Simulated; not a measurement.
# GaAlGeH5F: results and run times by method

GaAlGeH5F (SMILES [F][AlH2-][Ga+][GeH3]) has 9 atoms, and is taken here as neutral and with spin multiplicity 1. A run at the r²SCAN-D4/def2-SVP level (121 basis functions) finished in 1.7 s, on 2 threads of an Intel Xeon 6975P-C (Granite Rapids). Every run below took under ten seconds.

Neighbour distances include: Ga–Ge 2.61 Å, Ga–Al 2.64 Å, Al–F 1.66 Å, Ge–H 1.58 to 1.77 Å. Single points, computed with an electronic-structure code. Each run used 2 threads of an Intel Xeon 6975P-C (Granite Rapids).

| Method | Basis | Energy (hartree) | HOMO–LUMO gap (eV) | Wall time | Notes |
| --- | --- | --- | --- | --- | --- |
| r²SCAN-D4 | def2-SVP (121 functions) | −4346.39595 | 3.50 | 1.7 s | no search from other starts |
| HF | STO-3G (55 functions) | −4292.42519 | – | 1.4 s |  |

No ratio is drawn from the two times, since the runs differ in settings.

The r²SCAN-D4/def2-SVP run was launched with `dft run input.yaml --threads 2 --pin off --max-ram 4350MiB --events-out events.jsonl --progress --plain --runs-dir runs`.

Times are wall-clock times, each measured once on a shared host, where other jobs can slow it. The program was a development build of December 2026, and later builds may differ in speed. Unless noted, its times include a search for a lower state from other starts. Results belong to these settings; their convergence is not shown here.
